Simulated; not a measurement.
# How long does CCSD(T) take for AlGeSbH3F?

AlGeSbH3F (SMILES [F][AlH][GeH]=[SbH]) has 7 atoms, and is taken here as neutral and with spin multiplicity 1. A run at the CCSD(T)/def2-SVP level (105 basis functions) needed 11 s, on 2 threads of an Intel Xeon Platinum 8375C (Ice Lake). Every run below took under a minute.

Neighbour distances include: Ge–Sb 2.48 Å, Al–Ge 2.44 Å, Al–F 1.68 Å, Sb–H 1.74 Å. Single points, computed with an electronic-structure code. Settings: core potential. Each run used 2 threads of an Intel Xeon Platinum 8375C (Ice Lake).

| Method | Basis | Energy (hartree) | Correlation energy (hartree) | HOMO–LUMO gap (eV) | Dipole (D) | Wall time | Notes |
| --- | --- | --- | --- | --- | --- | --- | --- |
| PBE0 | def2-TZVPD (220 functions) | −2660.99371 | – | 3.19 | 1.28 | 8.4 s | also forces |
| MP2 | def2-TZVPP (213 functions) | −2658.77749 | −0.92447 | – | – | 8.1 s | 19 frozen orbitals |
| CCSD(T) | def2-SVP (105 functions) | −2658.00362 | −0.63819 | – | – | 11 s | 19 frozen orbitals |

No ratio to PBE0/def2-TZVPD is drawn for MP2/def2-TZVPP or CCSD(T)/def2-SVP, since the runs differ in settings.

The CCSD(T)/def2-SVP run was launched with `dft run input.yaml --threads 2 --pin off --max-ram 4350MiB --events-out events.jsonl --progress --plain --runs-dir runs`.

Each time is the wall time of a single run on a shared host, where other jobs can slow it. The program was a development build of December 2026, and later builds may differ in speed. Unless noted, its times include a search for a lower state from other starts. Results belong to these settings; their convergence is not shown here.
